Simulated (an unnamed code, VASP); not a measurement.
# NbSi23O48: results and run times by method

The system is a supercell of composition NbSi23O48. A run at the HSE06 level (72 atoms, 1×1×1 k mesh) took 2.7 min in the unnamed code, on 8 threads of an Arm Neoverse V2, building on an earlier run.

Cell: 72 atoms, edges of 10.042, 10.042 and 11.019 Å, angles of 90°, 90° and 120°, 13.36 Å³ per atom. Single points with forces, run with the unnamed code. Settings: a 1×1×1 k mesh; spin-polarised; total moment held. Each run used 8 threads of an Arm Neoverse V2.
- PBE (plane waves to 420 eV with PAW (an earlier set); started from an earlier run): 5.0 s; gap 0.51 eV, largest force 0.019 eV/Å, net moment 1.00 μB
- r²SCAN (plane waves to 500 eV with PAW (an earlier set)): 29 s; gap 0.96 eV, largest force 0.441 eV/Å, net moment 1.00 μB
- HSE06 (plane waves to 420 eV with PAW (an earlier set); started from an earlier run; also populations, field gradients and analysis of states): 2.7 min; gap 2.31 eV, largest force 0.446 eV/Å, net moment 1.00 μB

No ratio to PBE is drawn for r²SCAN or HSE06, since the runs differ in settings. The gap is 1.80 eV wider with HSE06 than with PBE.

The cell is the same as above. Single points with forces, stress and populations, run with VASP 6.6.1. Settings: a 1×1×1 k mesh; spin-polarised; total moment held.
- PBE (plane waves to 520 eV with PAW (Nb_sv, O, Si); also fields on a grid): pressure 0.9 GPa, largest force 0.075 eV/Å, net moment 1.00 μB
- r²SCAN (plane waves to 580 eV with PAW (Nb_sv, O, Si)): pressure −4.3 GPa, largest force 0.393 eV/Å, net moment 1.00 μB

The HSE06 run was launched with `dft run input.yaml --threads 8 --pin off --max-ram 19783MiB --backend cpu --events-out ev --progress --plain --runs-dir out`.

Each time is the wall time of a single run on a shared host, where other jobs can slow it. The times of the unnamed code are those of a development build of December 2026. With spin, its times can include a search for a lower state. Gaps lie between the cell's highest filled and lowest empty level on the k mesh. The 1×1×1 mesh is coarse, and a denser one would cost more. The results hold for the settings shown, and need not be converged.
